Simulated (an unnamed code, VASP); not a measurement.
# In2AlN3 at 2 levels of theory: results, times and hardware

The system is a crystal of composition In2AlN3. A relaxation of cell and atoms at the r²SCAN+rVV10 level (6 atoms, 8×8×8 k mesh) took 70 s in the unnamed code, on 2 threads of an Intel Xeon Platinum 8488C (Sapphire Rapids).

Starting cell: 6 atoms, space group Immm, edges of 5.498 Å, angles of 146.9°, 131.5° and 60°, 11.23 Å³ per atom. Relaxation of cell and atoms, run with the unnamed code. Settings: plane waves to 500 eV with PAW; an 8×8×8 k mesh; no spin polarisation. r²SCAN+rVV10 took 70 s on 2 threads of an Intel Xeon Platinum 8488C (Sapphire Rapids). Result: relaxed volume 11.18 Å³/atom, gap 1.43 eV.

The cell is the same as at the start above. Single point with forces, stress and fields on a grid, run with VASP 6.6.1. Settings: plane waves to 600 eV with PAW (Al, In_d, N); an 8×8×8 k mesh; no spin polarisation; PBEsol. Result: gap 0.91 eV, pressure 0.1 GPa, largest force 0.009 eV/Å.

The r²SCAN+rVV10 run was launched with `dft run input.yaml --threads 2 --pin off --max-ram 2211MiB --backend cpu --events-out ev --progress --plain --runs-dir out`.

Each time is the wall time of a single run on a host shared with other jobs, which makes it rough. The times of the unnamed code are those of a development build of December 2026. Gaps are read on the k mesh, which can miss the band edges. Results belong to these settings; their convergence is not shown here.
